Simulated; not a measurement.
# C14H8S2: results and run times by method

C14H8S2 has 24 atoms, and is taken here with a charge of +1 and with spin multiplicity 2. A run at the PBE0-D4/def2-SVP level (272 basis functions) finished in 29 s, on 4 threads of an Arm Neoverse V1. Every run below took under a minute.

Neighbour distances: C–S 1.75 to 1.76 Å, C–C 1.39 to 1.43 Å, C–H 1.10 Å. Single points, run with an electronic-structure code. Settings: def2-SVP (272 functions); unrestricted; no search from other starts. Each one ran with 4 threads of an Arm Neoverse V1.
- PBE-D4 (started from an earlier run): 13 s; energy −1332.85337 hartree
- PBE0-D4: 29 s; energy −1332.94524 hartree

No ratio is drawn from the two times, since the runs differ in settings.

The PBE0-D4 run was launched with `dft run in.yaml --threads 4 --pin off --events-out ev --progress --plain --max-ram 6963MiB`.

Times are wall-clock times, each measured once on a shared host, where other jobs can slow it. The program was a development build of December 2026, and later builds may differ in speed. Results belong to these settings; their convergence is not shown here.
